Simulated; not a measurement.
# CFOSi: results and run times by method

CFOSi (SMILES O=[Si]=[C]F) has 4 atoms, and is taken here as neutral and with spin multiplicity 2. A run at the r²SCAN-D4/def2-SVP level (60 basis functions) took 1.3 s, on 1 thread of an Intel Xeon 6975P-C (Granite Rapids).

Neighbour distances: Si–O 1.50 Å, Si–C 1.78 Å, C–F 1.34 Å. Single points, run with an electronic-structure code. Settings: unrestricted. Hardware for each run: 1 thread of an Intel Xeon 6975P-C (Granite Rapids).
- r²SCAN-D4 (def2-SVP, 60 functions; no search from other starts): 1.3 s; energy −502.12241 hartree
- HF (STO-3G, 24 functions): 0.38 s; energy −494.68499 hartree

No ratio is drawn from the two times, since the runs differ in settings. ⟨S²⟩ of the unrestricted determinant reaches 1.78, against 0.75 for a pure spin state.

The r²SCAN-D4/def2-SVP run was launched with `dft run input.yaml --threads 1 --pin off --max-ram 2610MiB --events-out events.jsonl --progress --plain --runs-dir runs`.

Each time is the wall time of a single run on a host shared with other jobs, which makes it rough. The times of the program are those of a development build of December 2026. Unless noted, its times include a search for a lower state from other starts. Results belong to these settings; their convergence is not shown here.
